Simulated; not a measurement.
# What PBE and CCSD(T) cost for C2H5BF2Si

C2H5BF2Si has 11 atoms, and is taken here as neutral and with spin multiplicity 1. A run at the CCSD(T)/def2-TZVPP level (267 basis functions) needed 5.3 min, on 4 threads of an Arm Neoverse V1. Every run below took under ten minutes.

Neighbour distances include: Si–F 1.60 Å, Si–C 1.87 to 1.91 Å, B–Si 2.29 Å, C–F 1.37 Å. Single points, computed with an electronic-structure code. Each one ran with 4 threads of an Arm Neoverse V1.

| Method | Basis | Energy (hartree) | Correlation energy (hartree) | HOMO–LUMO gap (eV) | Dipole (D) | Wall time | Notes |
| --- | --- | --- | --- | --- | --- | --- | --- |
| PBE-D4 | def2-TZVPP (267 functions) | −592.94050 | – | 3.89 | 1.77 | 3.2 s | also forces |
| r²SCAN-D4 | def2-TZVPP (267 functions) | −593.25188 | – | 4.49 | 1.87 | 7.0 s | also forces |
| B3LYP-D4 | def2-TZVPP (267 functions) | −593.46208 | – | 5.79 | 1.92 | 6.5 s | also forces |
| PBE0-D4 | def2-TZVPP (267 functions) | −592.98562 | – | 6.21 | – | 4.0 s |  |
| ωB97X-V | def2-TZVPP (267 functions) | −593.28301 | – | 10.76 | – | 11 s |  |
| B2PLYP | def2-TZVPP (267 functions) | −593.09558 | – | – | – | 7.5 s | 10 frozen orbitals |
| MP2 | def2-QZVPP (505 functions) | −592.46347 | −1.12813 | – | – | 31 s | 10 frozen orbitals |
| CCSD(T) | def2-TZVPP (267 functions) | −592.43098 | −1.11845 | – | – | 5.3 min | 10 frozen orbitals |

On like hardware and at like settings, r²SCAN-D4/def2-TZVPP took about 2.2 times as long as PBE-D4/def2-TZVPP, and B3LYP-D4/def2-TZVPP about 2.0 times. No ratio to PBE-D4/def2-TZVPP is drawn for the other higher levels, since the runs differ in settings.

The CCSD(T)/def2-TZVPP run was launched with `dft run in.yaml --threads 4 --pin off --events-out ev --progress --plain --max-ram 10444MiB`.

Each time is the wall time of a single run on a host shared with other jobs, which makes it rough. The times of the program are those of a development build of December 2026. Unless noted, its times include a search for a lower state from other starts. The results hold for the settings shown, and need not be converged.
